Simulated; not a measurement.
# What B97M-V and r²SCAN50 cost for MoH3SO3Cl

MoH3SO3Cl (SMILES [OH][Mo]([OH])([OH])(=[S])[Cl]) has 9 atoms, and is taken here as neutral and with spin multiplicity 3, which need not be its ground state. A run at the r²SCAN50-D3(BJ)/def2-TZVPD level (279 basis functions) took 3.1 min, on 4 threads of an Arm Neoverse V2.

Neighbour distances: Mo–Cl 2.43 Å, Mo–S 2.08 Å, Mo–O 1.85 to 1.86 Å, O–H 0.96 Å. Single points, computed with an electronic-structure code. Settings: core potential. Each one ran with 4 threads of an Arm Neoverse V2.
- B97M-V (def2-mTZVPP, 174 functions; restricted open-shell; also forces): 2.5 min; energy −1153.98397 hartree, dipole 1.68 D
- r²SCAN50-D3(BJ) (def2-TZVPD, 279 functions; unrestricted): 3.1 min; energy −1153.95894 hartree

No cost ratio is given, since the runs differ in settings.

The r²SCAN50-D3(BJ)/def2-TZVPD run was launched with `dft run in.yaml --threads 4 --pin off --events-out ev --progress --plain --max-ram 11315MiB`.

Times are wall-clock times, each measured once on a shared host, where other jobs can slow it. The times of the program are those of a development build of December 2026. Unless noted, its times include a search for a lower state from other starts. The results hold for the settings shown, and need not be converged.
